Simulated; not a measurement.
# LiHf7O15 at 3 levels of theory: results, times and hardware

The system is a supercell of composition LiHf7O15 with a charge of −1 per cell. A run at the HSE06 level (23 atoms, 1×1×1 shifted k mesh) needed 35 s, on 8 threads of an AMD EPYC 7R43 (Zen 3), building on an earlier run.

Cell: 23 atoms, edges of 7.471, 6.784 and 7.336 Å, angles of 63.8°, 65.7° and 61.7°, 12.35 Å³ per atom. Single points with forces, run with an electronic-structure code. Settings: a 1×1×1 shifted k mesh; no spin polarisation. Each run used 8 threads of an AMD EPYC 7R43 (Zen 3).
- PBE (plane waves to 550 eV with PAW (an earlier set)): 6.2 s; gap 3.74 eV, largest force 0.018 eV/Å
- r²SCAN (plane waves to 500 eV with PAW (an earlier set)): 7.7 s; gap 4.12 eV, largest force 0.293 eV/Å
- HSE06 (plane waves to 420 eV with PAW (an earlier set); started from an earlier run; also populations and analysis of states): 35 s; gap 5.25 eV, largest force 0.393 eV/Å

No ratio to PBE is drawn for r²SCAN or HSE06, since the runs differ in settings.

The HSE06 run was launched with `dft run input.yaml --threads 8 --pin off --max-ram 18841MiB --backend cpu --events-out ev --progress --plain --runs-dir out`.

Times are wall-clock times, each measured once on a host shared with other jobs, which makes it rough. The times of the program are those of a development build of December 2026. Gaps lie between the cell's highest filled and lowest empty level on the k mesh. The 1×1×1 mesh is coarse, and a denser one would cost more. Results belong to these settings; their convergence is not shown here.
